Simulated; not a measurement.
# NiS2: results and run times by method

NiS2 has 3 atoms, and is taken here with a charge of −1 and with spin multiplicity 2. A run at the CCSD(T)/def2-TZVPD level (140 basis functions) took 40 s, on 4 threads of an Arm Neoverse V1, building on an earlier run. Every run below took under a minute.

Neighbour distances: Ni–S 2.12 Å, S–S 2.03 Å. Single points, computed with an electronic-structure code. Settings: def2-TZVPD (140 functions); unrestricted. Each one ran with 4 threads of an Arm Neoverse V1.
- PBE-D4 (no search from other starts; started from an earlier run): 14 s; energy −2304.25984 hartree
- r²SCAN-D4 (no search from other starts; started from an earlier run): 26 s; energy −2304.74925 hartree
- PBE0-D4: 36 s; energy −2304.29042 hartree
- CCSD(T) (15 frozen orbitals; no search from other starts; started from an earlier run): 40 s; energy −2302.91393 hartree, correlation energy −0.99852 hartree

No ratio to PBE-D4 is drawn for r²SCAN-D4, PBE0-D4 or CCSD(T), because of different settings or a start from an earlier run. The highest filled level lies above zero in at least one run, where the extra charge is then held only by the finite basis. ⟨S²⟩ of the unrestricted determinant reaches 1.31, against 0.75 for a pure spin state. The T1 diagnostic reaches 0.070, so coupled cluster is less dependable here than usual.

The CCSD(T) run was launched with `dft run in.yaml --threads 4 --pin off --events-out ev --progress --plain --max-ram 3916MiB`.

Each time is the wall time of a single run on a host shared with other jobs, which makes it rough. The program was a development build of December 2026, and later builds may differ in speed. Unless noted, its times include a search for a lower state from other starts. The results hold for the settings shown, and need not be converged.
